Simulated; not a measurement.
# Ni3Sn: results and run times by method

The system is a crystal of composition Ni3Sn. A relaxation of cell and atoms at the r²SCAN level (4 atoms, 12×12×12 k mesh) needed 85 s, on 1 thread of an AMD EPYC 7R43 (Zen 3). Every run below took under five minutes.

Starting cell: 4 atoms, space group Fm-3m, edges of 4.228 Å, angles of 60°, 13.37 Å³ per atom. Relaxations of cell and atoms, run with an electronic-structure code. Settings: a 12×12×12 k mesh; no spin polarisation. Each run used 1 thread of an AMD EPYC 7R43 (Zen 3).

| Method | Basis | Relaxed volume (Å³/atom) | Gap (eV) | Wall time |
| --- | --- | --- | --- | --- |
| PBE | PAW, 420 eV | 13.09 | none | 30 s |
| PBEsol | PAW, 420 eV | 12.49 | none | 29 s |
| r²SCAN | PAW, 500 eV | 12.61 | none | 85 s |

No ratio to PBE is drawn for r²SCAN, since the runs differ in settings.

The r²SCAN run was launched with `dft run input.yaml --threads 1 --pin off --max-ram 2560MiB --backend cpu --events-out ev --progress --plain --runs-dir out`.

Each time is the wall time of a single run on a host shared with other jobs, which makes it rough. The program was a development build of December 2026, and later builds may differ in speed. Results belong to these settings; their convergence is not shown here.
